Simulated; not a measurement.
# What PBE and B2PLYP cost for NbSi

NbSi has 2 atoms, and is taken here as neutral and with spin multiplicity 4, which need not be its ground state. A run at the B2PLYP/def2-QZVPP level (151 basis functions) finished in 20 s, on one NVIDIA H100 GPU and 2 threads of an AMD EPYC 7R13 (Zen 3). Every run below took under a minute.

Neighbour distances: Nb–Si 2.29 Å. Single points, run with an electronic-structure code. Settings: def2-QZVPP (151 functions); unrestricted; core potential.

| Method | Energy (hartree) | Wall time | Hardware | Notes |
| --- | --- | --- | --- | --- |
| BLYP | −346.29690 | 6.0 s | 1 × NVIDIA H100 + 2 threads, AMD EPYC 7R13 (Zen 3) |  |
| PBE | −346.18948 | 15 s | 1 × NVIDIA H100 + 2 threads, AMD EPYC 7R13 (Zen 3) |  |
| B97M-V | −346.24154 | 13 s | 1 × NVIDIA H100 + 2 threads, AMD EPYC 7R13 (Zen 3) |  |
| r²SCAN | −346.31379 | 18 s | 1 × NVIDIA H100 + 2 threads, AMD EPYC 7R13 (Zen 3) |  |
| HF | −345.21466 | 56 s | 1 thread, AMD EPYC 7R13 (Zen 3) |  |
| B3LYP | −346.34694 | 4.2 s | 1 × NVIDIA H100 + 2 threads, AMD EPYC 7R13 (Zen 3) |  |
| PBE0 | −346.17468 | 3.3 s | 1 × NVIDIA H100 + 2 threads, AMD EPYC 7R13 (Zen 3) |  |
| ωB97M-V | −346.18637 | 6.0 s | 1 × NVIDIA H100 + 2 threads, AMD EPYC 7R13 (Zen 3) |  |
| B2PLYP | −346.00947 | 20 s | 1 × NVIDIA H100 + 2 threads, AMD EPYC 7R13 (Zen 3) | 9 frozen orbitals |

No ratio to PBE is drawn for the higher levels, because of searches for a lower state. ⟨S²⟩ of the unrestricted determinant reaches 5.29, against 3.75 for a pure spin state.

The B2PLYP run was launched with `dft run in.yaml --threads 2 --pin off --events-out ev --progress --plain --max-ram 15360MiB --backend cuda --devices 0, --max-vram 18GiB`.

Times are wall-clock times, each measured once on a shared host, where other jobs can slow it. Other jobs may have used the GPU too. The times of the program are those of a development build of December 2026. Unless noted, its times include a search for a lower state from other starts. The results hold for the settings shown, and need not be converged.
